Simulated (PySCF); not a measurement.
# CH4O2Se: results and run times by method

CH4O2Se (SMILES O=CO.[SeH2]) has 8 atoms, and is taken here as neutral and with spin multiplicity 1. An NMR calculation at the PBE0/pcSseg-2 level (227 basis functions) took 29 s in PySCF, on 1 thread of an Arm Neoverse V2.

Neighbour distances: C–O 1.20 to 1.32 Å, Se–H 1.47 Å, O–H 0.98 Å, C–H 1.11 Å. No bond of normal length joins CH2O2 and H2Se, which come within 2.44 Å. TDDFT calculation with polarisability, run with PySCF 2.14.0 (with in-house routines). Settings: def2-SVPD (139 functions); density fitting. CAM-B3LYP (6 singlets and 2 triplets) took 17 s on 1 thread of an Arm Neoverse V2. Result: lowest singlet excitation 5.55 eV, HOMO–LUMO gap 9.37 eV.

The geometry is the same as above. NMR calculation with field gradients, run with PySCF 2.14.0 (with in-house routines). Settings: pcSseg-2 (227 functions); density fitting. PBE0 took 29 s on 1 thread of an Arm Neoverse V2. Result: mean C shielding 13.9 ppm, mean H shielding 25.89 ppm, HOMO–LUMO gap 7.33 eV.

Each time is the wall time of a single run on a shared host, where other jobs can slow it. Results belong to these settings; their convergence is not shown here.
